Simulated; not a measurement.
# What PBEsol and r²SCAN cost for GaAl47P47

The system is a supercell of composition GaAl47P47 with a charge of +1 per cell. A run at the r²SCAN level (95 atoms, 1×1×1 shifted k mesh) needed 8.9 s, on one NVIDIA GB300 GPU and 8 threads of an Arm Neoverse V2.

Cell: 95 atoms, edges of 11.585, 13.377 and 12.676 Å, angles of 90°, 20.68 Å³ per atom. Single point with forces, populations and analysis of states, computed with an electronic-structure code. Settings: plane waves to 500 eV with PAW; a 1×1×1 shifted k mesh; no spin polarisation; symmetry off. r²SCAN took 8.9 s on one NVIDIA GB300 GPU and 8 threads of an Arm Neoverse V2. Result: gap 2.11 eV, largest force 0.114 eV/Å.

Starting cell: 95 atoms, edges of 11.585, 13.377 and 12.676 Å, angles of 90°, 20.68 Å³ per atom. Its atoms' positions may differ from those above. Relaxation of the atoms, run with an electronic-structure code. Further output: populations. Settings: plane waves to 420 eV with PAW; a 1×1×1 shifted k mesh; no spin polarisation; symmetry off. PBEsol took 7.9 s on one NVIDIA GB300 GPU and 8 threads of an Arm Neoverse V2. Result: gap 1.70 eV.

The r²SCAN run was launched with `dft run in.yaml --threads 8 --pin off --max-ram 118750MiB --runs-dir r --events-out ev --progress --plain --backend cuda --devices 0,`.

Each time is the wall time of a single run on a shared host, where other jobs can slow it. Other jobs may have used the GPU too. The times of the program are those of a development build of December 2026. Gaps lie between the cell's highest filled and lowest empty level on the k mesh. Results belong to these settings; their convergence is not shown here.
